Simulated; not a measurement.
# How long does CCSD(T) take for C4H7FO3?

C4H7FO3 (SMILES COC(C)(F)C(=O)O) has 15 atoms, and is taken here as neutral and with spin multiplicity 1. A run at the CCSD(T)/def2-SVP level (147 basis functions) took 50 s, on 4 threads of an Arm Neoverse V1. Every run below took under a minute.

Neighbour distances include: C–F 1.40 Å, C–O 1.21 to 1.42 Å, C–C 1.51 to 1.55 Å, O–H 0.97 Å. Single points, computed with an electronic-structure code. Each run used 4 threads of an Arm Neoverse V1.

| Method | Basis | Energy (hartree) | Correlation energy (hartree) | Wall time | Notes |
| --- | --- | --- | --- | --- | --- |
| MP2 | def2-TZVPP (346 functions) | −481.39973 | −1.61548 | 9.9 s | 8 frozen orbitals |
| CCSD(T) | def2-SVP (147 functions) | −480.57753 | −1.36555 | 50 s | 8 frozen orbitals |

No ratio is drawn from the two times, since the runs differ in settings.

Another geometry was used too. Neighbour distances include: C–F 1.40 Å, C–O 1.20 to 1.42 Å, C–C 1.53 to 1.54 Å, O–H 0.97 Å. Single point, computed with an electronic-structure code. Settings: def2-SVP (147 functions); no search from other starts. r²SCAN-D4 took 2.0 s on 4 threads of an Arm Neoverse V1. Result: energy −481.55545 hartree.

The CCSD(T)/def2-SVP run was launched with `dft run input.yaml --threads 4 --pin off --max-ram 7830MiB --events-out events.jsonl --progress --plain --runs-dir runs`.

Each time is the wall time of a single run on a host shared with other jobs, which makes it rough. The program was a development build of December 2026, and later builds may differ in speed. Unless noted, its times include a search for a lower state from other starts. Results belong to these settings; their convergence is not shown here.
